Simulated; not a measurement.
How long does r²SCANh take for CH8OSiSn?

CH8OSiSn has 12 atoms, and is taken here with a charge of −1 and with spin multiplicity 2. A run at the r²SCANh-D4/x2c-TZVPPall level (276 basis functions) needed 28 s, on 4 threads of an Intel Xeon Platinum 8488C (Sapphire Rapids).

Neighbour distances include: Sn–C 2.17 Å, Si–O 1.64 Å, C–O 1.41 Å, Sn–H 1.71 Å. Single point with forces, computed with an electronic-structure code. Settings: x2c-TZVPPall (276 functions); unrestricted. r²SCANh-D4 took 28 s on 4 threads of an Intel Xeon Platinum 8488C (Sapphire Rapids). Result: energy −6584.71703 hartree.

Another geometry was used too. Neighbour distances include: Sn–C 2.17 Å, Si–O 1.71 Å, C–O 1.51 Å, Sn–H 1.44 to 1.86 Å. The geometry need not be a minimum. Single point with forces, run with an electronic-structure code. Settings: def2-mTZVPP (146 functions); unrestricted; core potential. B97 took 11 s on 4 threads of an Intel Xeon Platinum 8488C (Sapphire Rapids). Result: energy −621.72335 hartree.

The r²SCANh-D4/x2c-TZVPPall run was launched with:
    dft run in.yaml --threads 4 --pin off --events-out ev --progress --plain --max-ram 10444MiB

Each time is the wall time of a single run on a shared host, where other jobs can slow it. The program was a development build of December 2026, and later builds may differ in speed. Unless noted, its times include a search for a lower state from other starts. The results hold for the settings shown, and need not be converged.
